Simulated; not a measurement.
# Timings for BF: PBE, CCSD(T) and more

BF has 2 atoms, and is taken here with a charge of +1 and with spin multiplicity 4, which need not be its ground state. A run at the CCSD(T)/def2-QZVPP level (114 basis functions) finished in 14 s, on 4 threads of an Arm Neoverse V2.

Neighbour distances: B–F 1.21 Å. Single points, computed with an electronic-structure code.

| Method | Basis | Energy (hartree) | Correlation energy (hartree) | Wall time | Hardware | Notes |
| --- | --- | --- | --- | --- | --- | --- |
| LDA | 6-31G (18 functions) | −122.87811 | – | 0.48 s | 1 thread, Arm Neoverse V1 | unrestricted |
| PBE | 6-31G (18 functions) | −123.68898 | – | 0.88 s | 1 thread, Arm Neoverse V1 | unrestricted |
| r²SCAN | 6-31G (18 functions) | −123.77784 | – | 2.5 s | 1 thread, Arm Neoverse V1 | unrestricted |
| HF | 6-31G (18 functions) | −123.37423 | – | 0.12 s | 1 thread, Arm Neoverse V1 | unrestricted |
| B3LYP | 6-31G (18 functions) | −123.82980 | – | 0.75 s | 1 thread, Arm Neoverse V1 | unrestricted |
| PBE0 | 6-31G (18 functions) | −123.70386 | – | 0.72 s | 1 thread, Arm Neoverse V1 | unrestricted |
| ωB97M-V | 6-31G (18 functions) | −123.78859 | – | 3.7 s | 1 thread, Arm Neoverse V1 | unrestricted |
| B2PLYP | 6-31G (18 functions) | −123.71340 | – | 0.84 s | 1 thread, Arm Neoverse V1 | 2 frozen orbitals; unrestricted |
| MP2 | 6-31G* (30 functions) | −123.56011 | −0.13512 | 0.54 s | 1 thread, Arm Neoverse V1 | 2 frozen orbitals; unrestricted |
| RPA@PBE | 6-31G (18 functions) | −123.53744 | −0.17138 | 1.4 s | 1 thread, Arm Neoverse V1 | 2 frozen orbitals; unrestricted |
| CCSD(T) | 6-31G (18 functions) | −123.47318 | −0.09895 | 0.63 s | 1 thread, Arm Neoverse V1 | 2 frozen orbitals; unrestricted |
| CCSD(T) | def2-QZVPP (114 functions) | −123.74429 | −0.25467 | 14 s | 4 threads, Arm Neoverse V2 | 2 frozen orbitals; unrestricted |
| full CI | 6-31G (18 functions) | −123.47942 | – | 17 s | 1 thread, Arm Neoverse V1 | 2 frozen orbitals; restricted open-shell |

No ratio to PBE/6-31G is drawn for the higher levels, because of different hardware or settings or searches for a lower state.

The CCSD(T)/def2-QZVPP run was launched with `dft run in.yaml --threads 4 --pin off --events-out ev --progress --plain --max-ram 9574MiB`.

Each time is the wall time of a single run on a shared host, where other jobs can slow it. The times of the program are those of a development build of December 2026. Unless noted, its times include a search for a lower state from other starts. Results belong to these settings; their convergence is not shown here.
